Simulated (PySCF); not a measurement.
C6H11 at 2 levels of theory: results, times and hardware

C6H11 (SMILES [CH2]C(=C)CCC) has 17 atoms, and is taken here as neutral and with spin multiplicity 2. A run at the HSE06/def2-TZVP level (252 basis functions) took 32 s in PySCF, on 1 thread of an AMD EPYC 9R45 (Zen 5). Every run below took under a minute.

Neighbour distances: C–C 1.38 to 1.53 Å, C–H 1.07 to 1.09 Å. Single points, run with PySCF 2.14.0 (with in-house routines). Settings: def2-TZVP (252 functions); unrestricted; density fitting. Each run used 1 thread of an AMD EPYC 9R45 (Zen 5).

Method  Energy (hartree)  Dipole (D)  Wall time
HSE06   −235.00921        0.33        32 s
M06-2X  −235.15875        0.29        39 s

No ratio is drawn from the two times, since the runs differ in settings.

Times are wall-clock times, each measured once on a shared host, where other jobs can slow it. The results hold for the settings shown, and need not be converged.
